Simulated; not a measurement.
# CH5O4Ta at 2 levels of theory: results, times and hardware

CH5O4Ta has 11 atoms, and is taken here with a charge of +1 and with spin multiplicity 2. A run at the B2GP-PLYP/def2-SVPD level (187 basis functions) took 45 s, on 4 threads of an Arm Neoverse V2.

Neighbour distances: Ta–O 1.72 to 1.92 Å, C–O 1.40 Å, O–H 0.96 Å, C–H 1.09 Å. Single points, computed with an electronic-structure code. Settings: unrestricted; core potential. Each run used 4 threads of an Arm Neoverse V2.

| Method | Basis | Energy (hartree) | Wall time | Notes |
| --- | --- | --- | --- | --- |
| ωB97X | def2-TZVPD (285 functions) | −398.94881 | 6.5 min | also forces |
| B2GP-PLYP | def2-SVPD (187 functions) | −398.07684 | 45 s | 5 frozen orbitals |

No cost ratio is given, since the runs differ in settings.

The B2GP-PLYP/def2-SVPD run was launched with `dft run in.yaml --threads 4 --pin off --events-out ev --progress --plain --max-ram 11315MiB`.

Times are wall-clock times, each measured once on a shared host, where other jobs can slow it. The program was a development build of December 2026, and later builds may differ in speed. Unless noted, its times include a search for a lower state from other starts. The results hold for the settings shown, and need not be converged.
